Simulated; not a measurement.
# Ba2PCl: results and run times by method

The system is a crystal of composition Ba2PCl. A relaxation of cell and atoms at the r²SCAN+rVV10 level (4 atoms, 6×6×6 k mesh) needed 63 s, on 2 threads of an Arm Neoverse V2.

Starting cell: 4 atoms, space group R-3m, edges of 7.903 Å, angles of 33.8°, 33.94 Å³ per atom. Relaxation of cell and atoms, run with an electronic-structure code. Settings: plane waves to 500 eV with PAW; a 6×6×6 k mesh; no spin polarisation. r²SCAN+rVV10 took 63 s on 2 threads of an Arm Neoverse V2. Result: relaxed volume 34.78 Å³/atom, gap 1.33 eV.

Starting cell: 4 atoms, space group R-3m, edges of 8.043 Å, angles of 33.8°, 35.94 Å³ per atom. Relaxation of cell and atoms, run with an electronic-structure code. Settings: plane waves to 420 eV with PAW; a 9×9×9 k mesh; no spin polarisation. PBE took 96 s on 1 thread of an Arm Neoverse V2. Result: relaxed volume 35.86 Å³/atom, gap 1.31 eV.

The r²SCAN+rVV10 run was launched with `dft run input.yaml --threads 2 --pin off --max-ram 2211MiB --backend cpu --events-out ev --progress --plain --runs-dir out`.

Times are wall-clock times, each measured once on a host shared with other jobs, which makes it rough. The program was a development build of December 2026, and later builds may differ in speed. Gaps are read on the k mesh, which can miss the band edges. The results hold for the settings shown, and need not be converged.
